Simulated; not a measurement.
# How long does B2PLYP take for C2H8NSi?

C2H8NSi has 12 atoms, and is taken here with a charge of +1 and with spin multiplicity 1. A run at the B2PLYP/def2-SVP level (100 basis functions) finished in 2.2 s, on 4 threads of an AMD EPYC 9R14 (Zen 4). Every run below took under ten seconds.

Neighbour distances: Si–N 1.72 Å, C–N 1.44 Å, Si–H 1.50 Å, C–H 1.09 to 1.10 Å. Single points, computed with an electronic-structure code. Settings: def2-SVP (100 functions). Each run used 4 threads of an AMD EPYC 9R14 (Zen 4).

| Method | Energy (hartree) | Wall time | Notes |
| --- | --- | --- | --- |
| ωB97M-V | −424.66792 | 1.9 s |  |
| B2PLYP | −424.49308 | 2.2 s | 8 frozen orbitals; no search from other starts; also forces |

No ratio is drawn from the two times, since the runs differ in settings.

The B2PLYP run was launched with `dft run in.yaml --threads 4 --pin off --events-out ev --progress --plain --max-ram 10444MiB`.

Times are wall-clock times, each measured once on a host shared with other jobs, which makes it rough. The program was a development build of December 2026, and later builds may differ in speed. Unless noted, its times include a search for a lower state from other starts. The results hold for the settings shown, and need not be converged.
